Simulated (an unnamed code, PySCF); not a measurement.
# Timings for C4H3BrN2: r²SCAN, CCSD(T) and more

C4H3BrN2 (SMILES Brc1cnccn1) has 10 atoms, and is taken here as neutral and with spin multiplicity 1. A run at the CCSD(T)/def2-SVP level (131 basis functions) took 25 s in the unnamed code, on 4 threads of an Arm Neoverse V1.

Neighbour distances: C–Br 1.91 Å, C–N 1.32 to 1.34 Å, C–C 1.40 to 1.41 Å, C–H 1.10 Å. Single points, run with the unnamed code. Hardware for each run: 4 threads of an Arm Neoverse V1.

| Method | Basis | Energy (hartree) | Correlation energy (hartree) | Wall time | Notes |
| --- | --- | --- | --- | --- | --- |
| MP2 | def2-TZVPP (276 functions) | −2835.89417 | −1.29210 | 7.5 s | 15 frozen orbitals |
| CCSD(T) | def2-SVP (131 functions) | −2835.12179 | −1.13102 | 25 s | 15 frozen orbitals |

No cost ratio is given, since the runs differ in settings.

Another geometry was used too. Neighbour distances: C–Br 1.90 Å, C–N 1.31 to 1.33 Å, C–C 1.39 Å, C–H 1.08 Å. TDDFT calculation with polarisability, run with PySCF 2.14.0 (with in-house routines). Settings: def2-SVPD (185 functions); density fitting; PBE0 (6 singlets and 2 triplets). Result: lowest singlet excitation 4.13 eV, HOMO–LUMO gap 5.85 eV.

Another geometry was used too. Neighbour distances: C–Br 1.89 Å, C–N 1.31 to 1.33 Å, C–C 1.39 Å, C–H 1.08 Å. Single point, run with the unnamed code. Settings: def2-SVP (131 functions); no search from other starts. r²SCAN-D4 took 1.8 s on 4 threads of an Arm Neoverse V1. Result: energy −2837.21159 hartree.

The CCSD(T)/def2-SVP run was launched with `dft run input.yaml --threads 4 --pin off --max-ram 7830MiB --events-out events.jsonl --progress --plain --runs-dir runs`.

Times are wall-clock times, each measured once on a host shared with other jobs, which makes it rough. The times of the unnamed code are those of a development build of December 2026. Unless noted, its times include a search for a lower state from other starts. Results belong to these settings; their convergence is not shown here.
